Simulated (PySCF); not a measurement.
The cost of calculations on C2H6ClFSi2

C2H6ClFSi2 (SMILES F[SiH](Cl)C1C[SiH2]1) has 12 atoms, and is taken here as neutral and with spin multiplicity 1. An NMR calculation at the B3LYP/pcSseg-1 level (153 basis functions) needed 17 s in PySCF, on 1 thread of an Intel Xeon Platinum 8259CL (Cascade Lake).

Neighbour distances include: Si–Cl 2.06 Å, Si–F 1.62 Å, Si–C 1.83 to 1.87 Å, C–C 1.55 Å. NMR calculations, computed with PySCF 2.14.0 (with in-house routines). Settings: pcSseg-1 (153 functions); density fitting.

Method  Mean C shielding (ppm)  Mean H shielding (ppm)  HOMO–LUMO gap (eV)  Wall time  Hardware
KT2     188.9                   29.12                   5.36                30 s       1 thread, Intel Xeon Platinum 8259CL (Cascade Lake)
PBE     185.7                   29.13                   5.38                27 s       1 thread, Intel Xeon Platinum 8259CL (Cascade Lake)
B3LYP   187.1                   29.44                   6.90                17 s       1 thread, Intel Xeon Platinum 8259CL (Cascade Lake)
PBE0    192.2                   29.26                   7.33                15 s       1 thread, Arm Neoverse V1

With matching settings and hardware, B3LYP took about 0.65 times as long as PBE. A ratio under one can come from fewer iterations or a quieter host. No ratio to PBE is drawn for PBE0, since the runs differ in hardware.

Each time is the wall time of a single run on a shared host, where other jobs can slow it. Results belong to these settings; their convergence is not shown here.
